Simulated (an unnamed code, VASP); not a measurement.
# The cost of calculations on HfSi17N24

The system is a supercell of composition HfSi17N24. A run at the HSE06 level (42 atoms, 1×1×1 shifted k mesh) finished in 10 s in the unnamed code, on one NVIDIA GB300 GPU and 8 threads of an Arm Neoverse V2.

Cell: 42 atoms, edges of 7.625, 7.625 and 8.731 Å, angles of 90°, 90° and 120°, 10.47 Å³ per atom. Single point with forces, populations and analysis of states, run with the unnamed code. Settings: plane waves to 420 eV with PAW; a 1×1×1 shifted k mesh; no spin polarisation; symmetry off. HSE06 took 10 s on one NVIDIA GB300 GPU and 8 threads of an Arm Neoverse V2. Result: gap 5.89 eV, largest force 0.292 eV/Å.

Another structure of this composition: 42 atoms, edges of 7.595, 7.595 and 8.707 Å, angles of 90°, 90° and 120°, 10.36 Å³ per atom. Single point with forces, stress and field gradients, run with VASP 6.6.1. Settings: plane waves to 580 eV with PAW (Hf_pv, N, Si); a 3×3×2 k mesh; no spin polarisation; r²SCAN. Result: gap 4.38 eV, pressure 7.8 GPa, largest force 0.177 eV/Å.

The HSE06 run was launched with `dft run in.yaml --threads 8 --pin off --max-ram 76000MiB --runs-dir r --events-out ev --progress --plain --backend cuda --devices 0,`.

Times are wall-clock times, each measured once on a host shared with other jobs, which makes it rough. Other jobs may have used the GPU too. The unnamed code was a development build of December 2026, and later builds may differ in speed. Gaps lie between the cell's highest filled and lowest empty level on the k mesh. The 1×1×1 mesh is coarse, and a denser one would cost more. The results hold for the settings shown, and need not be converged.
